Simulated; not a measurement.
# Timings for Hf2Cl8: PBE, PBE0 and more

Hf2Cl8 has 10 atoms, and is taken here as neutral and with spin multiplicity 3, which need not be its ground state. A run at the PBE0-D4/def2-TZVP level (376 basis functions) finished in 3.0 min, on 4 threads of an Intel Xeon at 2.5 GHz. Every run below took under ten minutes.

Neighbour distances: Hf–Hf 4.11 Å, Hf–Cl 2.33 to 2.72 Å. Single points, computed with an electronic-structure code. Settings: def2-TZVP (376 functions); unrestricted; no search from other starts; core potential. Each one ran with 4 threads of an Intel Xeon at 2.5 GHz.

| Method | Energy (hartree) | Wall time | Notes |
| --- | --- | --- | --- |
| PBE-D4 | −3776.81258 | 2.2 min | started from an earlier run |
| r²SCAN-D4 | −3778.07031 | 5.2 min | started from an earlier run |
| PBE0-D4 | −3777.01876 | 3.0 min |  |

No ratio to PBE-D4 is drawn for r²SCAN-D4 or PBE0-D4, because of different settings or a start from an earlier run.

The PBE0-D4 run was launched with `dft run in.yaml --threads 4 --pin off --events-out ev --progress --plain --max-ram 6963MiB`.

Each time is the wall time of a single run on a shared host, where other jobs can slow it. The program was a development build of December 2026, and later builds may differ in speed. The results hold for the settings shown, and need not be converged.
